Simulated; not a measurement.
# Timings for Zr2Ti3C5: PBE and r²SCAN

The system is a crystal of composition Zr2Ti3C5. A run at the r²SCAN level (10 atoms, 12×12×12 k mesh) finished in 1.8 min, on 4 threads of an Intel Xeon Platinum 8488C (Sapphire Rapids). Every run below took under five minutes.

Cell: 10 atoms, space group R-3m, edges of 13.050 Å, angles of 14°, 11.34 Å³ per atom. Single points with forces and stress, run with an electronic-structure code. Settings: no spin polarisation. Each run used 4 threads of an Intel Xeon Platinum 8488C (Sapphire Rapids).

| Method | Basis | k mesh | Gap (eV) | Pressure (GPa) | Largest force (eV/Å) | Wall time | Notes |
| --- | --- | --- | --- | --- | --- | --- | --- |
| PBE | PAW, 420 eV | 6×6×6 | none | 0.0 | 0.072 | 2.3 s |  |
| r²SCAN | PAW, 500 eV | 12×12×12 | none | −0.3 | 0.021 | 1.8 min | also bands on a path, DOS, Bader charges, populations and fields on a grid |

No ratio is drawn from the two times, since the runs differ in settings.

The r²SCAN run was launched with `dft run input.yaml --threads 4 --pin off --max-ram 8192MiB --backend cpu --events-out ev --progress --plain --runs-dir out`.

Times are wall-clock times, each measured once on a host shared with other jobs, which makes it rough. The program was a development build of December 2026, and later builds may differ in speed. The results hold for the settings shown, and need not be converged.
